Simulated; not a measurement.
# Timings for NaSi6: PBE, CCSD(T) and more

NaSi6 has 7 atoms, and is taken here with a charge of +1 and with spin multiplicity 1. A run at the CCSD(T)/def2-TZVP level (254 basis functions) needed 1.8 min, on 4 threads of an Intel Xeon 6975P-C (Granite Rapids), building on an earlier run. Every run below took under five minutes.

Neighbour distances: Si–Si 2.30 to 2.53 Å, Na–Si 3.13 to 3.18 Å. Single points, run with an electronic-structure code. Settings: def2-TZVP (254 functions); no search from other starts; started from an earlier run. Hardware for each run: 4 threads of an Intel Xeon 6975P-C (Granite Rapids).

| Method | Energy (hartree) | Correlation energy (hartree) | HOMO–LUMO gap (eV) | Wall time | Notes |
| --- | --- | --- | --- | --- | --- |
| PBE-D4 | −1898.08971 | – | 1.63 | 3.4 s | also forces |
| r²SCAN-D4 | −1898.85677 | – | 1.84 | 4.6 s |  |
| PBE0-D4 | −1898.22764 | – | 2.96 | 4.7 s |  |
| r²SCANh-D4 | −1898.83650 | – | 2.34 | 6.5 s |  |
| ωB97X-V | −1898.65868 | – | 6.36 | 10 s |  |
| RPA@PBE | −1896.43905 | −1.36487 | – | 6.5 s | 31 frozen orbitals |
| CCSD(T) | −1896.08607 | −0.92844 | – | 1.8 min | 31 frozen orbitals |

No ratio to PBE-D4 is drawn for the higher levels, since the runs differ in settings.

The CCSD(T) run was launched with `dft run in.yaml --threads 4 --pin off --events-out ev --progress --plain --max-ram 4787MiB`.

Times are wall-clock times, each measured once on a host shared with other jobs, which makes it rough. The program was a development build of December 2026, and later builds may differ in speed. Results belong to these settings; their convergence is not shown here.
